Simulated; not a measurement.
# What HF and r²SCAN cost for BSi4NH12

BSi4NH12 (SMILES BN[SiH2][SiH2][SiH2][SiH3]) has 18 atoms, and is taken here as neutral and with spin multiplicity 1. A run at the r²SCAN-D4/def2-SVP level (160 basis functions) took 4.5 s, on 2 threads of an Arm Neoverse V2.

Neighbour distances include: Si–Si 2.31 to 2.33 Å, Si–N 1.75 Å, B–N 1.39 Å, Si–H 1.46 to 1.48 Å. Single points, computed with an electronic-structure code. Each one ran with 2 threads of an Arm Neoverse V2.

| Method | Basis | Energy (hartree) | HOMO–LUMO gap (eV) | Wall time | Notes |
| --- | --- | --- | --- | --- | --- |
| r²SCAN-D4 | def2-SVP (160 functions) | −1244.23880 | 6.15 | 4.5 s | no search from other starts |
| HF | STO-3G (58 functions) | −1227.62508 | – | 0.36 s |  |

No ratio is drawn from the two times, since the runs differ in settings.

The r²SCAN-D4/def2-SVP run was launched with `dft run input.yaml --threads 2 --pin off --max-ram 6090MiB --events-out events.jsonl --progress --plain --runs-dir runs`.

Times are wall-clock times, each measured once on a shared host, where other jobs can slow it. The program was a development build of December 2026, and later builds may differ in speed. Unless noted, its times include a search for a lower state from other starts. The results hold for the settings shown, and need not be converged.
